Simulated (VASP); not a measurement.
# Timings for MgGa: LDA and r²SCAN

The system is a crystal of composition MgGa. A run at the r²SCAN level (2 atoms, 6×6×6 k mesh) took 31 s in VASP, with 1 MPI rank on an Intel Xeon Platinum 8375C (Ice Lake). Every run below took under a minute.

Cell: 2 atoms, space group Pm-3m, edges of 3.329 Å, angles of 90°, 18.45 Å³ per atom. Single points, computed with VASP 6.6.1. Settings: a 6×6×6 k mesh; no spin polarisation.

| Method | Basis | Gap (eV) | Pressure (GPa) | Wall time | Hardware | Notes |
| --- | --- | --- | --- | --- | --- | --- |
| LDA | PAW (Ga_d, Mg), 600 eV | none | −1.8 | 6.3 s | 1 MPI rank, AMD EPYC 9R14 (Zen 4) | also fields on a grid |
| r²SCAN | PAW (Ga_d, Mg), 660 eV | none | 0.1 | 31 s | 1 MPI rank, Intel Xeon Platinum 8375C (Ice Lake) |  |

No cost ratio is given, since the runs differ in hardware and settings. The time of r²SCAN includes a first step with PBE, which took 6.2 s.

Each step of the r²SCAN run was launched with `mpirun -np 1 vasp_std > vasp.out`.

Times are wall-clock times, each measured once on a shared host, where other jobs can slow it. The results hold for the settings shown, and need not be converged.
